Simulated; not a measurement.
# AlHSe: results and run times by method

AlHSe has 3 atoms, and is taken here as neutral and with spin multiplicity 1. A run at the CCSD(T)/def2-QZVPP level (189 basis functions) needed 27 s, on 1 thread of an Arm Neoverse V1. Every run below took under a minute.

Neighbour distances: Al–Se 2.35 Å, Al–H 1.61 Å. Single points, computed with an electronic-structure code.

| Method | Basis | Energy (hartree) | Correlation energy (hartree) | Wall time | Hardware | Notes |
| --- | --- | --- | --- | --- | --- | --- |
| PBE | cc-pVDZ (50 functions) | −2644.03916 | – | 7.5 s | 1 thread, AMD EPYC 7R13 (Zen 3) | unrestricted |
| B97M-V | cc-pVDZ (50 functions) | −2644.03512 | – | 19 s | 1 thread, AMD EPYC 7R13 (Zen 3) | unrestricted |
| r²SCAN | cc-pVDZ (50 functions) | −2644.49524 | – | 10 s | 1 thread, AMD EPYC 7R13 (Zen 3) | unrestricted |
| HF | cc-pVDZ (50 functions) | −2642.31552 | – | 3.6 s | 1 thread, AMD EPYC 7R13 (Zen 3) | unrestricted |
| B3LYP | cc-pVDZ (50 functions) | −2644.59165 | – | 4.2 s | 1 thread, AMD EPYC 7R13 (Zen 3) | unrestricted |
| PBE0 | cc-pVDZ (50 functions) | −2644.13389 | – | 5.5 s | 1 thread, AMD EPYC 7R13 (Zen 3) | unrestricted |
| ωB97M-V | cc-pVDZ (50 functions) | −2644.37620 | – | 23 s | 1 thread, AMD EPYC 7R13 (Zen 3) | unrestricted |
| B2PLYP | cc-pVDZ (50 functions) | −2643.98254 | – | 7.5 s | 1 thread, AMD EPYC 7R13 (Zen 3) | 19 frozen orbitals; unrestricted |
| RPA@PBE | cc-pVDZ (50 functions) | −2642.58585 | −0.32292 | 9.0 s | 1 thread, AMD EPYC 7R13 (Zen 3) | 19 frozen orbitals; unrestricted |
| CCSD(T) | cc-pVDZ (50 functions) | −2642.49967 | −0.21559 | 1.2 s | 1 thread, AMD EPYC 7R13 (Zen 3) | 19 frozen orbitals |
| CCSD(T) | def2-QZVPP (189 functions) | −2642.65910 | −0.28412 | 27 s | 1 thread, Arm Neoverse V1 | 19 frozen orbitals |
| CCSDT(Q) | cc-pVDZ (50 functions) | −2642.50266 | −0.21858 | 3.8 s | 1 thread, AMD EPYC 7R13 (Zen 3) | 19 frozen orbitals |
| CCSDTQ | cc-pVDZ (50 functions) | −2642.50201 | −0.21794 | 17 s | 1 × NVIDIA H100 + 2 threads, AMD EPYC 7R13 (Zen 3) | 19 frozen orbitals |

No ratio to PBE/cc-pVDZ is drawn for the higher levels, because of different hardware or settings or searches for a lower state. ⟨S²⟩ of the unrestricted determinant reaches 0.91, against 0.00 for a pure spin state. CCSDTQ/cc-pVDZ lies 2.34 millihartree below CCSD(T)/cc-pVDZ. The T1 diagnostic reaches 0.060, so coupled cluster is less dependable here than usual.

The CCSD(T)/def2-QZVPP run was launched with `dft run in.yaml --threads 1 --pin off --events-out ev --progress --plain --max-ram 2393MiB`.

Each time is the wall time of a single run on a shared host, where other jobs can slow it. Other jobs may have used the GPU too. The times of the program are those of a development build of December 2026. Unless noted, its times include a search for a lower state from other starts. The results hold for the settings shown, and need not be converged.
